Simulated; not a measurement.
# Timings for C2H7AlBF: PBE and PBE0

C2H7AlBF (SMILES B[CH]([AlH2])CF) has 12 atoms, and is taken here as neutral and with spin multiplicity 1. A geometry optimisation at the PBE0/6-31G level (63 basis functions) needed 48 s, on 1 thread of an AMD EPYC 9R45 (Zen 5). Every run below took under a minute.

Neighbour distances at the start include: Al–C 2.00 Å, C–F 1.38 Å, C–C 1.60 Å, B–C 1.53 Å. Geometry optimisations, computed with an electronic-structure code.

| Method | Basis | Energy (hartree) | Dipole (D) | Wall time | Hardware |
| --- | --- | --- | --- | --- | --- |
| PBE-D4 | def2-SVP (109 functions) | −446.88625 | 1.30 | 29 s | 4 threads, AMD EPYC 7B13 (Zen 3) |
| PBE0 | 6-31G (63 functions) | −447.07406 | 2.81 | 48 s | 1 thread, AMD EPYC 9R45 (Zen 5) |

No ratio is drawn from the two times, since the runs differ in hardware and settings.

The PBE0/6-31G run was launched with `dft run input.yaml --threads 1 --pin off --max-ram 2048MiB --backend cpu --events-out ev --progress --plain --runs-dir out`.

Each time is the wall time of a single run on a shared host, where other jobs can slow it. The times of the program are those of a development build of December 2026. Unless noted, its times include a search for a lower state from other starts. The results hold for the settings shown, and need not be converged.
